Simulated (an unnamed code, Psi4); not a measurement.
# How long does CCSD(T) take for C2H3S?

C2H3S (SMILES [CH]1CS1) has 6 atoms, and is taken here as neutral and with spin multiplicity 2. A run at the CCSD(T)/def2-TZVPP level (146 basis functions) took 18 s in the unnamed code, on 2 threads of an Intel Xeon 6975P-C (Granite Rapids).

Neighbour distances: C–S 1.71 to 1.83 Å, C–C 1.45 Å, C–H 1.08 to 1.09 Å. Single points, run with the unnamed code. Settings: def2-TZVPP (146 functions); unrestricted. Hardware for each run: 2 threads of an Intel Xeon 6975P-C (Granite Rapids).

| Method | Energy (hartree) | Correlation energy (hartree) | Wall time | Notes |
| --- | --- | --- | --- | --- |
| PBE-D4 | −475.88927 | – | 1.0 s |  |
| r²SCAN-D4 | −476.08731 | – | 2.1 s |  |
| B3LYP-D4 | −476.18288 | – | 1.4 s |  |
| PBE0-D4 | −475.92838 | – | 1.4 s |  |
| ωB97M-V | −476.09449 | – | 3.9 s |  |
| CCSD(T) | −475.50668 | −0.53725 | 18 s | 7 frozen orbitals |

No ratio to PBE-D4 is drawn for the higher levels, because of different settings or searches for a lower state.

Another geometry was used too. Neighbour distances: C–S 1.72 to 1.83 Å, C–C 1.46 Å, C–H 1.07 to 1.09 Å. Single points, run with Psi4 1.11. Settings: unrestricted.

| Method | Basis | Energy (hartree) | Correlation energy (hartree) | Dipole (D) | Notes |
| --- | --- | --- | --- | --- | --- |
| SVWN5 | cc-pVTZ (136 functions) | −474.06452 | – | 1.28 | also forces |
| TPSS | 6-31+G* (64 functions) | −476.14027 | – | 1.47 | also forces |
| HF | cc-pVTZ (136 functions) | −474.97195 | – | 1.73 | Cholesky decomposition |
| B1B95 | 6-311++G(3df,3pd) (179 functions) | −477.16724 | – | 1.31 | DKH3; density fitting |
| MP3 | 6-311G (56 functions) | −475.26474 | −0.40078 | – | no frozen orbitals; also forces |

No ratio to SVWN5/cc-pVTZ is drawn for TPSS/6-31+G*, B1B95/6-311++G(3df,3pd) or MP3/6-311G, since the runs differ in hardware or settings.

The CCSD(T)/def2-TZVPP run was launched with `dft run in.yaml --threads 2 --pin off --events-out ev --progress --plain --max-ram 4352MiB`.

Each time is the wall time of a single run on a shared host, where other jobs can slow it. The times of the unnamed code are those of a development build of December 2026. Unless noted, its times include a search for a lower state from other starts. Results belong to these settings; their convergence is not shown here.
